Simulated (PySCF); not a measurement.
# How long does PBE0 take for C2BrClN2S?

C2BrClN2S (SMILES Clc1nc(Br)ns1) has 7 atoms, and is taken here as neutral and with spin multiplicity 1. A TDDFT calculation at the PBE0/def2-SVPD level (175 basis functions) finished in 18 s in PySCF, on 1 thread of an AMD EPYC 7B13 (Zen 3). Every run below took under a minute.

Neighbour distances include: C–Br 1.85 Å, C–Cl 1.68 Å, N–S 1.63 Å, C–S 1.76 Å. TDDFT calculations with polarisability, computed with PySCF 2.14.0 (with in-house routines). Settings: density fitting. Each run used 1 thread of an AMD EPYC 7B13 (Zen 3).

| Method | Basis | Lowest singlet excitation (eV) | HOMO–LUMO gap (eV) | Wall time | Notes |
| --- | --- | --- | --- | --- | --- |
| BP86 | ANO-RCC-VDZP (119 functions) | 4.56 | 3.90 | 44 s | 6 singlets and 2 triplets; also fields on a grid |
| PBE0 | def2-SVPD (175 functions) | 5.03 | 5.76 | 18 s | 6 singlets and 2 triplets |

No cost ratio is given, since the runs differ in settings.

Times are wall-clock times, each measured once on a shared host, where other jobs can slow it. Results belong to these settings; their convergence is not shown here.
